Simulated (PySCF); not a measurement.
# C7H15P: results and run times by method

C7H15P (SMILES CCCP1CCC1C) has 23 atoms, and is taken here as neutral and with spin multiplicity 1. An NMR calculation at the PBE0/pcSseg-1 level (218 basis functions) finished in 42 s in PySCF, on 1 thread of an Arm Neoverse V1.

Neighbour distances: C–P 1.87 to 1.90 Å, C–C 1.51 to 1.54 Å, C–H 1.10 Å. NMR calculations, run with PySCF 2.14.0 (with in-house routines). Settings: pcSseg-1 (218 functions); density fitting. Each run used 1 thread of an Arm Neoverse V1.
- PBE0 (continuum solvent, water): 42 s; mean C shielding 162.2 ppm, mean H shielding 29.66 ppm, HOMO–LUMO gap 6.89 eV
- ωB97X-D: 55 s; mean C shielding 162.6 ppm, mean H shielding 29.90 ppm, HOMO–LUMO gap 10.38 eV

No ratio is drawn from the two times, since the runs differ in settings.

Times are wall-clock times, each measured once on a host shared with other jobs, which makes it rough. Results belong to these settings; their convergence is not shown here.
